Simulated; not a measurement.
The cost of calculations on C2H5BO

C2H5BO (SMILES BC(=C)O) has 9 atoms, and is taken here as neutral and with spin multiplicity 1. A run at the CCSD(T)/def2-TZVPP level (194 basis functions) needed 2.4 min, on 2 threads of an Intel Xeon at 2.5 GHz.

Neighbour distances include: C–O 1.37 Å, C–C 1.34 Å, B–C 1.53 Å, O–H 0.96 Å. The geometry need not be a minimum. Single points, run with an electronic-structure code.

Method      Basis                       Energy (hartree)  Correlation energy (hartree)  HOMO–LUMO gap (eV)  Wall time  Hardware                          Notes
BLYP-D4     def2-TZVPP (194 functions)  −179.26923        –                             2.94                13 s       2 threads, Intel Xeon at 2.5 GHz
revPBE-D4   def2-TZVPP (194 functions)  −179.28247        –                             2.97                13 s       2 threads, Intel Xeon at 2.5 GHz
B97M-V      def2-TZVPP (194 functions)  −179.30808        –                             3.38                30 s       2 threads, Intel Xeon at 2.5 GHz
r²SCAN-D4   def2-TZVPP (194 functions)  −179.21404        –                             –                   3.0 s      2 threads, Arm Neoverse V2
HSE06-D4    def2-TZVPP (194 functions)  −179.09553        –                             4.22                16 s       2 threads, Intel Xeon at 2.5 GHz
PBE0-D4     def2-TZVPP (194 functions)  −179.10584        –                             5.00                15 s       2 threads, Intel Xeon at 2.5 GHz
r²SCANh-D4  def2-TZVPP (194 functions)  −179.20509        –                             4.13                23 s       2 threads, Intel Xeon at 2.5 GHz
B2PLYP      def2-TZVPP (194 functions)  −179.17050        –                             –                   27 s       2 threads, Intel Xeon at 2.5 GHz  4 frozen orbitals
MP2         def2-QZVPP (378 functions)  −178.93946        −0.70770                      –                   74 s       2 threads, Intel Xeon at 2.5 GHz  4 frozen orbitals
RPA@PBE     def2-TZVPP (194 functions)  −179.27452        −1.09364                      –                   22 s       2 threads, Intel Xeon at 2.5 GHz  4 frozen orbitals
CCSD(T)     def2-TZVPP (194 functions)  −178.94483        −0.72155                      –                   2.4 min    2 threads, Intel Xeon at 2.5 GHz  4 frozen orbitals

No ratio to BLYP-D4/def2-TZVPP is drawn for the higher levels, because of different hardware or settings or possibly different loads on the hosts. A busy host probably lengthened the runs of BLYP-D4/def2-TZVPP, revPBE-D4/def2-TZVPP and PBE0-D4/def2-TZVPP.

The CCSD(T)/def2-TZVPP run was launched with:
    dft run in.yaml --threads 2 --pin off --events-out ev --progress --plain --max-ram 4352MiB

Each time is the wall time of a single run on a host shared with other jobs, which makes it rough. The program was a development build of December 2026, and later builds may differ in speed. Unless noted, its times include a search for a lower state from other starts. The results hold for the settings shown, and need not be converged.
